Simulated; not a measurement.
# What HF and r²SCAN cost for CH7BO4

CH7BO4 (SMILES COB(O)O.O) has 13 atoms, and is taken here as neutral and with spin multiplicity 1. A run at the r²SCAN-D4/def2-SVP level (119 basis functions) needed 2.3 s, on 2 threads of an Arm Neoverse V1.

Neighbour distances: C–O 1.41 Å, B–O 1.35 to 1.38 Å, O–H 0.96 to 0.97 Å, C–H 1.09 Å. No bond of normal length joins CH5BO3 and H2O, which come within 1.90 Å. Single points, run with an electronic-structure code. Hardware for each run: 2 threads of an Arm Neoverse V1.
- r²SCAN-D4 (def2-SVP, 119 functions; no search from other starts): 2.3 s; energy −367.75534 hartree, HOMO–LUMO gap 8.27 eV
- HF (STO-3G, 37 functions): 0.18 s; energy −361.34339 hartree

No cost ratio is given, since the runs differ in settings.

The r²SCAN-D4/def2-SVP run was launched with `dft run input.yaml --threads 2 --pin off --max-ram 5220MiB --events-out events.jsonl --progress --plain --runs-dir runs`.

Times are wall-clock times, each measured once on a shared host, where other jobs can slow it. The times of the program are those of a development build of December 2026. Unless noted, its times include a search for a lower state from other starts. Results belong to these settings; their convergence is not shown here.
